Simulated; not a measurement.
# BSiH7O2 at 12 levels of theory: results, times and hardware

BSiH7O2 has 11 atoms, and is taken here as neutral and with spin multiplicity 1. A run at the CCSD(T)/def2-TZVPP level (233 basis functions) needed 44 s, on 4 threads of an Intel Xeon Platinum 8488C (Sapphire Rapids).

Neighbour distances include: Si–O 1.64 Å, B–O 1.41 to 1.77 Å, Si–H 1.49 Å, O–H 0.96 to 0.97 Å. The geometry need not be a minimum. Single points, run with an electronic-structure code. Each run used 4 threads of an Intel Xeon Platinum 8488C (Sapphire Rapids).

| Method | Basis | Energy (hartree) | Correlation energy (hartree) | HOMO–LUMO gap (eV) | Wall time | Notes |
| --- | --- | --- | --- | --- | --- | --- |
| LDA | def2-TZVPP (233 functions) | −466.57080 | – | – | 0.80 s |  |
| PBE-D4 | def2-TZVPP (233 functions) | −468.78665 | – | – | 1.4 s |  |
| B97M-V | def2-TZVPP (233 functions) | −469.03999 | – | – | 4.7 s |  |
| r²SCAN-D4 | def2-TZVPP (233 functions) | −469.03090 | – | – | 2.1 s |  |
| HF | STO-3G (31 functions) | −461.77656 | – | – | 0.10 s |  |
| B3LYP-D4 | def2-TZVPP (233 functions) | −469.19813 | – | – | 1.6 s |  |
| PBE0-D4 | def2-TZVPP (233 functions) | −468.82873 | – | 7.52 | 1.6 s |  |
| ωB97M-V | def2-TZVPP (233 functions) | −469.05587 | – | – | 3.7 s |  |
| B2PLYP | def2-TZVPP (233 functions) | −468.90461 | – | – | 2.8 s | 8 frozen orbitals |
| MP2 | def2-QZVPP (451 functions) | −468.39107 | −0.79549 | – | 12 s | 8 frozen orbitals |
| RPA@PBE | def2-TZVPP (233 functions) | −468.76115 | −1.23662 | – | 3.2 s | 8 frozen orbitals |
| CCSD(T) | def2-TZVPP (233 functions) | −468.38143 | −0.80415 | – | 44 s | 8 frozen orbitals |

On like hardware and at like settings, B2PLYP/def2-TZVPP took about 2.0 times as long as PBE-D4/def2-TZVPP, RPA@PBE/def2-TZVPP about 2.3 times and CCSD(T)/def2-TZVPP about 31 times. No ratio to PBE-D4/def2-TZVPP is drawn for MP2/def2-QZVPP, since the runs differ in settings.

The CCSD(T)/def2-TZVPP run was launched with `dft run in.yaml --threads 4 --pin off --events-out ev --progress --plain --max-ram 9574MiB`.

Times are wall-clock times, each measured once on a host shared with other jobs, which makes it rough. The times of the program are those of a development build of December 2026. Unless noted, its times include a search for a lower state from other starts. The results hold for the settings shown, and need not be converged.
